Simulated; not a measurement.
CH6FGeNSi at 11 levels of theory: results, times and hardware

CH6FGeNSi (SMILES N=C[SiH2][GeH2][F]) has 11 atoms, and is taken here as neutral and with spin multiplicity 1. A run at the CCSD(T)/def2-TZVPP level (267 basis functions) needed 70 s, on 4 threads of an Intel Xeon 6975P-C (Granite Rapids). Every run below took under five minutes.

Neighbour distances include: Ge–Si 2.39 Å, Ge–F 1.76 Å, Si–C 1.90 Å, C–N 1.27 Å. Single points, computed with an electronic-structure code. Each run used 4 threads of an Intel Xeon 6975P-C (Granite Rapids).

Method     Basis                       Energy (hartree)  Correlation energy (hartree)  HOMO–LUMO gap (eV)  Dipole (D)  Wall time  Notes
LDA        def2-TZVPP (267 functions)  −2557.10807       –                             3.45                –           1.1 s
BLYP-D4    def2-TZVPP (267 functions)  −2562.93275       –                             3.65                –           1.4 s
B97M-V     def2-TZVPP (267 functions)  −2562.39974       –                             4.29                –           4.8 s
r²SCAN-D4  def2-TZVPP (267 functions)  −2562.77417       –                             4.05                3.26        3.0 s      also forces
HSE06-D4   def2-TZVPP (267 functions)  −2562.30115       –                             5.28                –           2.5 s
LC-ωPBE    def2-TZVPP (267 functions)  −2562.42168       –                             11.12               –           2.1 s
PBE0-D4    def2-TZVPP (267 functions)  −2562.31706       –                             6.06                –           2.3 s
PBE-QIDH   def2-TZVPP (267 functions)  −2561.86950       –                             –                   –           4.2 s      17 frozen orbitals
MP2        def2-QZVPP (510 functions)  −2561.02283       −1.31177                      –                   –           21 s       17 frozen orbitals
RPA@PBE    def2-TZVPP (267 functions)  −2561.17408       −1.60689                      –                   –           3.8 s      17 frozen orbitals
CCSD(T)    def2-TZVPP (267 functions)  −2560.71882       −1.06800                      –                   –           70 s       17 frozen orbitals

On like hardware and at like settings, PBE-QIDH/def2-TZVPP took about 4.0 times as long as LDA/def2-TZVPP, RPA@PBE/def2-TZVPP about 3.6 times and CCSD(T)/def2-TZVPP about 67 times. No ratio to LDA/def2-TZVPP is drawn for r²SCAN-D4/def2-TZVPP or MP2/def2-QZVPP, since the runs differ in settings.

The CCSD(T)/def2-TZVPP run was launched with:
    dft run in.yaml --threads 4 --pin off --events-out ev --progress --plain --max-ram 10444MiB

Times are wall-clock times, each measured once on a host shared with other jobs, which makes it rough. The program was a development build of December 2026, and later builds may differ in speed. Unless noted, its times include a search for a lower state from other starts. The results hold for the settings shown, and need not be converged.
